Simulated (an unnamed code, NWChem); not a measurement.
What MP2 cost for InNH3OCl

InNH3OCl (SMILES [NH2][In]([OH])[Cl]) has 7 atoms, and is taken here as neutral and with spin multiplicity 1. A geometry optimisation at the MP2/def2-TZVP level (167 basis functions) needed 2.3 min in the unnamed code, on 1 thread of an Arm Neoverse V2.

Neighbour distances at the start include: In–Cl 2.37 Å, In–O 2.01 Å, In–N 2.05 Å, O–H 0.98 Å. Geometry optimisations, run with the unnamed code. Settings: def2-TZVP (167 functions); core potential. Each run used 1 thread of an Arm Neoverse V2.

Method   Energy (hartree)  Correlation energy (hartree)  Dipole (D)  Wall time
PBE0-D4  −781.97498        –                             1.82        65 s
MP2      −780.83839        −0.91991                      –           2.3 min

No ratio is drawn from the two times, because of possibly different numbers of steps.

Another geometry was used too. Neighbour distances include: In–Cl 2.30 Å, In–O 1.95 Å, In–N 2.05 Å, O–H 0.96 Å. Single points with forces, run with NWChem 7.3.0. Settings: def2-SVP (87 functions); core potential. Each one ran with 1 thread of an Intel Xeon 6975P-C (Granite Rapids).

Method  Energy (hartree)  HOMO–LUMO gap (eV)  Dipole (D)
PBE     −781.59072        3.83                1.61
M06-2X  −781.79088        –                   –

The MP2/def2-TZVP run was launched with:
    dft run input.yaml --threads 1 --pin off --max-ram 2560MiB --backend cpu --events-out ev --progress --plain --runs-dir out

Times are wall-clock times, each measured once on a shared host, where other jobs can slow it. The unnamed code was a development build of December 2026, and later builds may differ in speed. Unless noted, its times include a search for a lower state from other starts. The results hold for the settings shown, and need not be converged.
